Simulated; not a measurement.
# What B97M-V and B3LYP5 cost for C2H9BSe

C2H9BSe (SMILES C[BH-](C)[SeH2+]) has 13 atoms, and is taken here as neutral and with spin multiplicity 3, which need not be its ground state. A run at the B3LYP5/def2-mTZVPP level (138 basis functions) took 7.0 s, on 4 threads of an Arm Neoverse V1. Every run below took under five minutes.

Neighbour distances include: B–Se 2.28 Å, B–C 1.59 to 1.60 Å, Se–H 1.47 Å, C–H 1.09 to 1.10 Å. Single point with forces, computed with an electronic-structure code. Settings: def2-mTZVPP (138 functions); unrestricted. B3LYP5 took 7.0 s on 4 threads of an Arm Neoverse V1. Result: energy −2507.66550 hartree, dipole 1.03 D.

Another geometry was used too. Neighbour distances include: B–Se 2.10 Å, B–C 1.47 Å, Se–H 1.35 Å, C–H 1.01 Å. The geometry need not be a minimum. Single point, run with an electronic-structure code. Settings: x2c-TZVPPall (267 functions); unrestricted. B97M-V took 2.4 min on 4 threads of an Arm Neoverse V1. Result: energy −2535.61139 hartree.

The B3LYP5/def2-mTZVPP run was launched with `dft run in.yaml --threads 4 --pin off --events-out ev --progress --plain --max-ram 10444MiB`.

Each time is the wall time of a single run on a shared host, where other jobs can slow it. The program was a development build of December 2026, and later builds may differ in speed. Unless noted, its times include a search for a lower state from other starts. Results belong to these settings; their convergence is not shown here.
